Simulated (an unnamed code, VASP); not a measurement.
# The cost of calculations on Mg2BeS3

The system is a crystal of composition Mg2BeS3. A relaxation of cell and atoms at the r²SCAN+rVV10 level (6 atoms, 6×6×6 k mesh) finished in 34 min in VASP, with 1 MPI rank on an Intel Xeon.

Starting cell: 6 atoms, space group R-3m, edges of 4.801 Å, angles of 85°, 18.24 Å³ per atom. Relaxation of cell and atoms, computed with VASP 6.6.1. Settings: plane waves to 660 eV with PAW (Be, Mg, S); a 6×6×6 k mesh; no spin polarisation. r²SCAN+rVV10 took 34 min with 1 MPI rank on an Intel Xeon. Result: relaxed volume 19.44 Å³/atom, no gap.

The time of r²SCAN+rVV10 includes a first relaxation with PBE, which took 2.7 min.

Starting cell: 6 atoms, space group R-3m, edges of 5.431 Å, angles of 61.2°, 19.39 Å³ per atom. Relaxation of cell and atoms, run with the unnamed code. Settings: plane waves to 420 eV with PAW; a 6×6×6 k mesh; no spin polarisation; PBE. Result: relaxed volume 19.21 Å³/atom, no gap.

Each step of the r²SCAN+rVV10 run was launched with `mpirun -np 1 vasp_std > vasp.out`.

Times are wall-clock times, each measured once on a shared host, where other jobs can slow it. The unnamed code was a development build of December 2026. The results hold for the settings shown, and need not be converged.
